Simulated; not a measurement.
# C2H5O2 at 9 levels of theory: results, times and hardware

C2H5O2 has 9 atoms, and is taken here with a charge of +1 and with spin multiplicity 1. A run at the MP2/def2-QZVPP level (374 basis functions) finished in 13 s, on 4 threads of an Intel Xeon Platinum 8259CL (Cascade Lake). Every run below took under a minute.

Neighbour distances: C–O 1.11 Å, C–C 1.42 Å, O–H 0.96 Å, C–H 1.09 to 1.10 Å. No bond of normal length joins C2H3O and H2O, which come within 2.37 Å. Single points, computed with an electronic-structure code. Each one ran with 4 threads of an Intel Xeon Platinum 8259CL (Cascade Lake).

| Method | Basis | Energy (hartree) | Correlation energy (hartree) | Wall time | Notes |
| --- | --- | --- | --- | --- | --- |
| LDA | def2-TZVPP | −227.65161 | – | 1.2 s |  |
| PBE-D4 | def2-TZVPP | −229.21786 | – | 1.6 s |  |
| r²SCAN-D4 | def2-TZVPP | −229.35484 | – | 3.0 s |  |
| B3LYP-D4 | def2-TZVPP | −229.48678 | – | 1.8 s |  |
| PBE0-D4 | def2-SVP (81 functions) | −228.94615 | – | 0.58 s |  |
| ωB97M-V | def2-TZVPP | −229.39209 | – | 6.4 s |  |
| B2PLYP | def2-TZVPP | −229.31135 | – | 4.9 s | 4 frozen orbitals |
| MP2 | def2-QZVPP (374 functions) | −229.07110 | −0.85228 | 13 s | 4 frozen orbitals |
| CCSD(T) | def2-TZVPP | −229.05200 | −0.84360 | 36 s | 4 frozen orbitals |

At the same numerical settings on the same kind of machine, ωB97M-V/def2-TZVPP took about 3.9 times as long as PBE-D4/def2-TZVPP, B2PLYP/def2-TZVPP about 3.0 times and CCSD(T)/def2-TZVPP about 22 times. No ratio to PBE-D4/def2-TZVPP is drawn for PBE0-D4/def2-SVP or MP2/def2-QZVPP, since the runs differ in settings.

The MP2/def2-QZVPP run was launched with `dft run input.yaml --threads 4 --pin off --max-ram 10240MiB --backend cpu --events-out ev --progress --plain --runs-dir out`.

Times are wall-clock times, each measured once on a host shared with other jobs, which makes it rough. The program was a development build of December 2026, and later builds may differ in speed. Unless noted, its times include a search for a lower state from other starts. The results hold for the settings shown, and need not be converged.
